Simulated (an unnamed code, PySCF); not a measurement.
# Timings for C5H7F: r²SCAN, CCSD(T) and more

C5H7F (SMILES CC1C=CC1F) has 13 atoms, and is taken here as neutral and with spin multiplicity 1. A run at the CCSD(T)/def2-SVP level (119 basis functions) needed 17 s in the unnamed code, on 2 threads of an Intel Xeon at 2.7 GHz.

Neighbour distances: C–F 1.37 Å, C–C 1.34 to 1.56 Å, C–H 1.09 to 1.11 Å. Single points, run with the unnamed code. Each run used 2 threads of an Intel Xeon at 2.7 GHz.
- MP2 (def2-TZVPP, 284 functions; 6 frozen orbitals): 9.6 s; energy −293.97619 hartree, correlation energy −1.06917 hartree
- CCSD(T) (def2-SVP, 119 functions; 6 frozen orbitals): 17 s; energy −293.51089 hartree, correlation energy −0.94155 hartree

No cost ratio is given, since the runs differ in settings.

Another geometry was used too. Neighbour distances: C–F 1.37 Å, C–C 1.33 to 1.56 Å, C–H 1.07 to 1.09 Å. NMR calculation with field gradients, run with PySCF 2.14.0 (with in-house routines). Settings: pcSseg-1 (137 functions); density fitting; PBE0. Result: mean C shielding 94.1 ppm, mean H shielding 28.21 ppm, HOMO–LUMO gap 7.63 eV.

Neighbour distances: C–F 1.37 Å, C–C 1.33 to 1.56 Å, C–H 1.07 to 1.09 Å. Single point, run with the unnamed code. Settings: def2-SVP (119 functions); no search from other starts. r²SCAN-D4 took 2.0 s on 2 threads of an Intel Xeon at 2.7 GHz. Result: energy −294.13959 hartree.

The CCSD(T)/def2-SVP run was launched with `dft run input.yaml --threads 2 --pin off --max-ram 4350MiB --events-out events.jsonl --progress --plain --runs-dir runs`.

Each time is the wall time of a single run on a host shared with other jobs, which makes it rough. The times of the unnamed code are those of a development build of December 2026. Unless noted, its times include a search for a lower state from other starts. The results hold for the settings shown, and need not be converged.
